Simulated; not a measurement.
# What PBE and r²SCAN cost for Ta2In

The system is a crystal of composition Ta2In. A run at the r²SCAN level (6 atoms, 12×12×4 k mesh) took 1.9 min, on 1 thread of an Arm Neoverse V1. Every run below took under five minutes.

Cell: 6 atoms, space group Cmme, edges of 2.980, 2.980 and 14.277 Å, angles of 90°, 90° and 109.7°, 19.90 Å³ per atom. Single points with forces and stress, computed with an electronic-structure code. Settings: a 12×12×4 k mesh; no spin polarisation. Each run used 1 thread of an Arm Neoverse V1.

| Method | Basis | Gap (eV) | Pressure (GPa) | Largest force (eV/Å) | Wall time | Notes |
| --- | --- | --- | --- | --- | --- | --- |
| PBE | PAW, 420 eV | none | 0.0 | 0.002 | 3.4 min | also bands on a path, DOS, Bader charges, populations and fields on a grid |
| r²SCAN | PAW, 500 eV | none | −2.7 | 0.068 | 1.9 min |  |

No cost ratio is given, since the runs differ in settings.

The r²SCAN run was launched with `dft run input.yaml --threads 1 --pin off --max-ram 2560MiB --backend cpu --events-out ev --progress --plain --runs-dir out`.

Each time is the wall time of a single run on a host shared with other jobs, which makes it rough. The times of the program are those of a development build of December 2026. Results belong to these settings; their convergence is not shown here.
